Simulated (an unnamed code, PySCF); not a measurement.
# How long does CCSD(T) take for C2H5O2?

C2H5O2 (SMILES [O-]CCO) has 9 atoms, and is taken here with a charge of −1 and with spin multiplicity 1. A run at the CCSD(T)/def2-SVPD level (126 basis functions) needed 14 s in the unnamed code, on 2 threads of an Arm Neoverse V2.

Neighbour distances: C–O 1.35 to 1.41 Å, C–C 1.57 Å, O–H 1.02 Å, C–H 1.11 to 1.13 Å. Single points, computed with the unnamed code. Each one ran with 2 threads of an Arm Neoverse V2.

| Method | Basis | Energy (hartree) | Correlation energy (hartree) | HOMO–LUMO gap (eV) | Wall time | Notes |
| --- | --- | --- | --- | --- | --- | --- |
| PBE0 | def2-TZVPD (199 functions) | −229.50248 | – | 4.55 | 3.0 s | also forces |
| MP2 | def2-TZVPPD (239 functions) | −229.28266 | −0.86154 | – | 3.6 s | 4 frozen orbitals |
| CCSD(T) | def2-SVPD (126 functions) | −228.93611 | −0.76921 | – | 14 s | 4 frozen orbitals |

No ratio to PBE0/def2-TZVPD is drawn for MP2/def2-TZVPPD or CCSD(T)/def2-SVPD, since the runs differ in settings.

Another geometry was used too. Neighbour distances: C–O 1.35 to 1.39 Å, C–C 1.57 Å, O–H 1.03 Å, C–H 1.11 to 1.13 Å. Single points, computed with PySCF 2.14.0 (with in-house routines). Settings: ma-def2-TZVP (170 functions); density fitting. Hardware for each run: 1 thread of an Intel Xeon 6975P-C (Granite Rapids).

| Method | Energy (hartree) | HOMO–LUMO gap (eV) |
| --- | --- | --- |
| BP86-D3(BJ) | −229.77764 | 2.60 |
| r²SCAN-D3(BJ) | −229.63759 | 3.14 |
| PBE0-D3(BJ) | −229.50623 | 4.12 |

The highest filled level lies above zero in at least one run, where the extra charge is then held only by the finite basis.

The CCSD(T)/def2-SVPD run was launched with `dft run input.yaml --threads 2 --pin off --max-ram 4350MiB --events-out events.jsonl --progress --plain --runs-dir runs`.

Times are wall-clock times, each measured once on a host shared with other jobs, which makes it rough. The unnamed code was a development build of December 2026, and later builds may differ in speed. Unless noted, its times include a search for a lower state from other starts. The results hold for the settings shown, and need not be converged.
